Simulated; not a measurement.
# The cost of calculations on WSiH9O2F

WSiH9O2F has 14 atoms, and is taken here as neutral and with spin multiplicity 1. A geometry optimisation at the BHLYP/def2-SVP level (137 basis functions) took 1.7 min, on 4 threads of an Arm Neoverse V1. Every run below took under five minutes.

Neighbour distances at the start include: W–F 1.88 Å, W–O 1.91 Å, Si–O 1.67 Å, W–H 1.65 to 1.68 Å. No bond of normal length joins WH5OF and SiH4O, which come within 2.12 Å. Geometry optimisation, computed with an electronic-structure code. Settings: def2-SVP (137 functions); core potential. BHLYP took 1.7 min on 4 threads of an Arm Neoverse V1. Result: energy −611.76330 hartree, dipole 6.92 D.

Neighbour distances at the start include: W–F 1.91 Å, W–O 1.93 Å, Si–O 1.71 Å, W–H 1.67 to 1.70 Å. No bond of normal length joins WH5OF and SiH4O, which come within 2.21 Å. Geometry optimisation, computed with an electronic-structure code. Settings: def2-SVP (137 functions); core potential. PBE took 46 s on 4 threads of an Arm Neoverse V2. Result: energy −611.68064 hartree, dipole 4.78 D.

The BHLYP run was launched with `dft run input.yaml --threads 4 --pin off --max-ram 5120MiB --backend cpu --events-out ev --progress --plain --runs-dir out`.

Each time is the wall time of a single run on a host shared with other jobs, which makes it rough. The program was a development build of December 2026, and later builds may differ in speed. Unless noted, its times include a search for a lower state from other starts. The results hold for the settings shown, and need not be converged.
